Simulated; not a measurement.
How long does HSE06 take for SrTiO3?

The system is a periodic cell of composition SrTiO3. A run at the HSE06 level (135 atoms, 1×1×1 shifted k mesh) took 2.5 min, on one NVIDIA GB300 GPU and 8 threads of an Arm Neoverse V2.

Cell: 135 atoms, space group Pm-3m, edges of 11.674 Å, angles of 90°, 11.79 Å³ per atom. Single points with forces, populations and analysis of states, run with an electronic-structure code. Settings: no spin polarisation. Hardware for each run: one NVIDIA GB300 GPU and 8 threads of an Arm Neoverse V2.

Method  Basis        k mesh         Gap (eV)  Wall time  Notes
PBEsol  PAW, 420 eV  1×1×1 shifted  2.22      23 s       symmetry off; also stress
r²SCAN  PAW, 500 eV  1×1×1          2.54      8.8 s
HSE06   PAW, 420 eV  1×1×1 shifted  3.75      2.5 min    symmetry off

No ratio to PBEsol is drawn for r²SCAN or HSE06, since the runs differ in settings. The gap is 1.53 eV wider with HSE06 than with PBEsol.

Each time is the wall time of a single run on a host shared with other jobs, which makes it rough. Other jobs may have used the GPU too. The times of the program are those of a development build of December 2026. Gaps are read on the k mesh, which can miss the band edges. Results belong to these settings; their convergence is not shown here.
